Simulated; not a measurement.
# Timings for Ti3Si: PBE, PBE-QIDH and more

Ti3Si has 4 atoms, and is taken here with a charge of +1 and with spin multiplicity 6, which need not be its ground state. A run at the PBE-QIDH/def2-TZVP level (172 basis functions) needed 2.6 min, on 4 threads of an Arm Neoverse V1, building on an earlier run. Every run below took under five minutes.

Neighbour distances: Ti–Ti 2.55 to 2.86 Å, Ti–Si 2.46 to 2.49 Å. Single points, computed with an electronic-structure code. Settings: unrestricted; no search from other starts. Each one ran with 4 threads of an Arm Neoverse V1.

| Method | Basis | Energy (hartree) | Wall time | Notes |
| --- | --- | --- | --- | --- |
| PBE-D4 | def2-TZVP (172 functions) | −2836.75616 | 8.5 s | started from an earlier run |
| B97M-V | def2-TZVP (172 functions) | −2836.80352 | 87 s | started from an earlier run |
| r²SCAN-D4 | def2-TZVP (172 functions) | −2837.40761 | 49 s | started from an earlier run |
| HF | STO-3G (63 functions) | −2804.47943 | 2.6 s |  |
| PBE0-D4 | def2-TZVP (172 functions) | −2836.77645 | 25 s | started from an earlier run |
| PBE-QIDH | def2-TZVP (172 functions) | −2836.23605 | 2.6 min | 20 frozen orbitals; started from an earlier run |

No ratio to PBE-D4/def2-TZVP is drawn for the higher levels, because of a start from an earlier run. ⟨S²⟩ of the unrestricted determinant reaches 9.49, against 8.75 for a pure spin state.

The PBE-QIDH/def2-TZVP run was launched with `dft run in.yaml --threads 4 --pin off --events-out ev --progress --plain --max-ram 4787MiB`.

Each time is the wall time of a single run on a shared host, where other jobs can slow it. The times of the program are those of a development build of December 2026. The results hold for the settings shown, and need not be converged.
